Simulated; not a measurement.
# What PBE and CCSD(T) cost for CH4Al2

CH4Al2 has 7 atoms, and is taken here as neutral and with spin multiplicity 1. A run at the CCSD(T)/def2-TZVPP level (171 basis functions) took 13 s, on 2 threads of an Arm Neoverse V1.

Neighbour distances: Al–Al 2.51 Å, Al–C 1.84 Å, Al–H 1.58 to 1.76 Å, C–H 1.08 Å. Single points, run with an electronic-structure code. Settings: def2-TZVPP (171 functions). Each run used 2 threads of an Arm Neoverse V1.

| Method | Energy (hartree) | Correlation energy (hartree) | HOMO–LUMO gap (eV) | Wall time | Notes |
| --- | --- | --- | --- | --- | --- |
| PBE-D4 | −525.01257 | – | – | 1.7 s |  |
| r²SCAN-D4 | −525.26337 | – | – | 3.6 s |  |
| B3LYP-D4 | −525.39871 | – | – | 2.1 s |  |
| PBE0-D4 | −525.06270 | – | 5.50 | 2.2 s |  |
| ωB97M-V | −525.27993 | – | – | 7.5 s |  |
| CCSD(T) | −524.37615 | −0.37994 | – | 13 s | 11 frozen orbitals |

On like hardware and at like settings, r²SCAN-D4 took about 2.1 times as long as PBE-D4, ωB97M-V about 4.4 times and CCSD(T) about 7.7 times.

The CCSD(T) run was launched with `dft run in.yaml --threads 2 --pin off --events-out ev --progress --plain --max-ram 4352MiB`.

Times are wall-clock times, each measured once on a host shared with other jobs, which makes it rough. The times of the program are those of a development build of December 2026. Unless noted, its times include a search for a lower state from other starts. Results belong to these settings; their convergence is not shown here.
